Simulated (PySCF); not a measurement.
# The cost of calculations on C5H12GeN2

C5H12GeN2 (SMILES C=CN1CCC[N]1[GeH3]) has 20 atoms, and is taken here as neutral and with spin multiplicity 1. An NMR calculation at the PBE0/pcSseg-1 level (220 basis functions) needed 84 s in PySCF, on 1 thread of an Arm Neoverse N1.

Neighbour distances include: Ge–N 1.86 Å, N–N 1.41 Å, C–N 1.38 to 1.46 Å, C–C 1.34 to 1.53 Å. NMR calculations, run with PySCF 2.14.0 (with in-house routines). Settings: pcSseg-1 (220 functions); density fitting. Each run used 1 thread of an Arm Neoverse N1.

| Method | Mean C shielding (ppm) | Mean H shielding (ppm) | HOMO–LUMO gap (eV) | Wall time | Notes |
| --- | --- | --- | --- | --- | --- |
| KT2 | 113.3 | 27.56 | 3.94 | 1.8 min |  |
| PBE0 | 111.5 | 27.61 | 6.28 | 84 s | continuum solvent, methanol |

No ratio is drawn from the two times, since the runs differ in settings.

Times are wall-clock times, each measured once on a shared host, where other jobs can slow it. Results belong to these settings; their convergence is not shown here.
